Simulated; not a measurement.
# How long does CCSD(T) take for GaAsH6S?

GaAsH6S has 9 atoms, and is taken here as neutral and with spin multiplicity 1. A run at the CCSD(T)/def2-TZVPP level (222 basis functions) finished in 81 s, on 8 threads of an Arm Neoverse V1. Every run below took under five minutes.

Neighbour distances include: Ga–As 2.69 Å, Ga–S 2.25 Å, As–H 1.51 to 1.52 Å, Ga–H 1.56 to 1.57 Å. The geometry need not be a minimum. Single points, run with an electronic-structure code. Hardware for each run: 8 threads of an Arm Neoverse V1.

| Method | Basis | Energy (hartree) | Correlation energy (hartree) | HOMO–LUMO gap (eV) | Wall time | Notes |
| --- | --- | --- | --- | --- | --- | --- |
| LDA | def2-TZVPP (222 functions) | −4554.81069 | – | – | 0.85 s |  |
| PBE-D4 | def2-TZVPP (222 functions) | −4561.74941 | – | – | 1.3 s |  |
| B97M-V | def2-TZVPP (222 functions) | −4561.67946 | – | – | 5.0 s |  |
| r²SCAN-D4 | def2-TZVPP (222 functions) | −4562.50973 | – | – | 2.8 s |  |
| HF | STO-3G (51 functions) | −4506.84666 | – | – | 0.20 s |  |
| B3LYP-D4 | def2-TZVPP (222 functions) | −4562.68754 | – | – | 1.9 s |  |
| PBE0-D4 | def2-TZVPP (222 functions) | −4561.89328 | – | 6.60 | 2.3 s |  |
| ωB97M-V | def2-TZVPP (222 functions) | −4562.28027 | – | – | 6.0 s |  |
| PBE-QIDH | def2-TZVPP (222 functions) | −4561.14415 | – | – | 3.4 s | 23 frozen orbitals |
| MP2 | def2-QZVPP (428 functions) | −4559.85610 | −1.25811 | – | 13 s | 23 frozen orbitals |
| RPA@PBE | def2-TZVPP (222 functions) | −4559.60941 | −1.18001 | – | 2.8 s | 23 frozen orbitals |
| CCSD(T) | def2-TZVPP (222 functions) | −4559.27942 | −0.77864 | – | 81 s | 23 frozen orbitals |

At the same numerical settings on the same kind of machine, PBE-QIDH/def2-TZVPP took about 2.6 times as long as PBE-D4/def2-TZVPP, RPA@PBE/def2-TZVPP about 2.1 times and CCSD(T)/def2-TZVPP about 62 times. No ratio to PBE-D4/def2-TZVPP is drawn for MP2/def2-QZVPP, since the runs differ in settings.

The CCSD(T)/def2-TZVPP run was launched with `dft run in.yaml --threads 8 --pin off --events-out ev --progress --plain --max-ram 19148MiB`.

Each time is the wall time of a single run on a host shared with other jobs, which makes it rough. The times of the program are those of a development build of December 2026. Unless noted, its times include a search for a lower state from other starts. The results hold for the settings shown, and need not be converged.
